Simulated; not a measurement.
The cost of calculations on Ca2O3

Ca2O3 has 5 atoms, and is taken here with a charge of −1 and with spin multiplicity 2. A run at the CCSD(T)/def2-SVPD level (123 basis functions) took 77 s, on 4 threads of an Arm Neoverse V1, building on an earlier run.

Neighbour distances: Ca–Ca 3.02 Å, Ca–O 2.04 to 2.27 Å. Single points, computed with an electronic-structure code. Settings: unrestricted; no search from other starts; started from an earlier run. Hardware for each run: 4 threads of an Arm Neoverse V1.

Method        Basis                       Energy (hartree)  Correlation energy (hartree)  Wall time  Notes
LDA           def2-TZVPD (192 functions)  −1575.79685       –                             4.9 s
PBE-D4        def2-TZVPD (192 functions)  −1580.40080       –                             10 s       also forces
r²SCAN-D4     def2-TZVPD (192 functions)  −1580.88502       –                             24 s
CAM-B3LYP-D4  def2-TZVPD (192 functions)  −1581.05360       –                             20 s
PBE0-D4       def2-TZVPD (192 functions)  −1580.45602       –                             17 s
B2PLYP        def2-TZVPD (192 functions)  −1580.62321       –                             19 s       13 frozen orbitals
MP2           def2-TZVPD (192 functions)  −1579.42147       −1.16125                      8.5 s      13 frozen orbitals
CCSD(T)       def2-SVPD (123 functions)   −1578.76978       −0.93035                      77 s       13 frozen orbitals

No ratio to PBE-D4/def2-TZVPD is drawn for the higher levels, since the runs differ in settings.

The CCSD(T)/def2-SVPD run was launched with:
    dft run in.yaml --threads 4 --pin off --events-out ev --progress --plain --max-ram 4787MiB

Each time is the wall time of a single run on a shared host, where other jobs can slow it. The times of the program are those of a development build of December 2026. Results belong to these settings; their convergence is not shown here.
